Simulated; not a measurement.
# C2H7AlGeO at 2 levels of theory: results, times and hardware

C2H7AlGeO has 12 atoms, and is taken here with a charge of +1 and with spin multiplicity 2. A run at the r²SCAN50/cc-pVTZ level (265 basis functions) took 18 s, on 4 threads of an Arm Neoverse V2. Every run below took under a minute.

Neighbour distances include: Al–Ge 2.45 Å, Ge–C 1.96 to 2.02 Å, Al–O 1.72 Å, C–O 1.43 Å. Single points with forces, run with an electronic-structure code. Settings: unrestricted. Each one ran with 4 threads of an Arm Neoverse V2.
- PBE-D3(BJ)-ATM (ANO-RCC-VTZP, 265 functions; density fitting): 24 s; energy −2496.60771 hartree
- r²SCAN50 (cc-pVTZ, 265 functions; no search from other starts): 18 s; energy −2474.68193 hartree

No ratio is drawn from the two times, since the runs differ in settings.

The r²SCAN50/cc-pVTZ run was launched with `dft run in.yaml --threads 4 --pin off --events-out ev --progress --plain --max-ram 10444MiB`.

Times are wall-clock times, each measured once on a host shared with other jobs, which makes it rough. The program was a development build of December 2026, and later builds may differ in speed. Unless noted, its times include a search for a lower state from other starts. Results belong to these settings; their convergence is not shown here.
